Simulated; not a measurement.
# The cost of calculations on CH4ClO2Sc

CH4ClO2Sc (SMILES C[O][Sc]([OH])[Cl]) has 9 atoms, and is taken here as neutral and with spin multiplicity 1. A run at the CCSD(T)/def2-TZVPP level (255 basis functions) finished in 2.8 min, on 4 threads of an Intel Xeon at 2.8 GHz. Every run below took under five minutes.

Neighbour distances include: Sc–Cl 2.33 Å, Sc–O 1.84 to 1.85 Å, C–O 1.39 Å, O–H 0.95 Å. Single points, run with an electronic-structure code. Hardware for each run: 4 threads of an Intel Xeon at 2.8 GHz.

| Method | Basis | Energy (hartree) | Correlation energy (hartree) | HOMO–LUMO gap (eV) | Dipole (D) | Wall time | Notes |
| --- | --- | --- | --- | --- | --- | --- | --- |
| LDA | def2-TZVPP (255 functions) | −1407.30236 | – | 3.72 | – | 2.1 s |  |
| revPBE-D4 | def2-TZVPP (255 functions) | −1411.94615 | – | 3.85 | – | 3.2 s |  |
| B97M-V | def2-TZVPP (255 functions) | −1411.81687 | – | 4.31 | – | 11 s |  |
| r²SCAN-D4 | def2-TZVPP (255 functions) | −1412.01962 | – | 4.39 | 3.68 | 6.0 s | also forces |
| HSE06-D4 | def2-TZVPP (255 functions) | −1411.60284 | – | 5.40 | – | 5.5 s |  |
| PBE0-D4 | def2-TZVPP (255 functions) | −1411.62839 | – | 6.18 | – | 4.4 s |  |
| r²SCAN0-D4 | def2-TZVPP (255 functions) | −1411.97044 | – | 6.60 | – | 6.0 s |  |
| B2PLYP | def2-TZVPP (255 functions) | −1411.75829 | – | – | – | 7.0 s | 13 frozen orbitals |
| MP2 | def2-QZVPP (454 functions) | −1410.79702 | −1.25321 | – | – | 22 s | 13 frozen orbitals |
| RPA@PBE | def2-TZVPP (255 functions) | −1411.21609 | −1.80272 | – | – | 11 s | 13 frozen orbitals |
| CCSD(T) | def2-TZVPP (255 functions) | −1410.73309 | −1.22462 | – | – | 2.8 min | 13 frozen orbitals |

On like hardware and at like settings, B2PLYP/def2-TZVPP took about 3.4 times as long as LDA/def2-TZVPP, RPA@PBE/def2-TZVPP about 5.3 times and CCSD(T)/def2-TZVPP about 82 times. No ratio to LDA/def2-TZVPP is drawn for r²SCAN-D4/def2-TZVPP or MP2/def2-QZVPP, since the runs differ in settings.

The CCSD(T)/def2-TZVPP run was launched with `dft run in.yaml --threads 4 --pin off --events-out ev --progress --plain --max-ram 10444MiB`.

Times are wall-clock times, each measured once on a shared host, where other jobs can slow it. The program was a development build of December 2026, and later builds may differ in speed. Unless noted, its times include a search for a lower state from other starts. The results hold for the settings shown, and need not be converged.
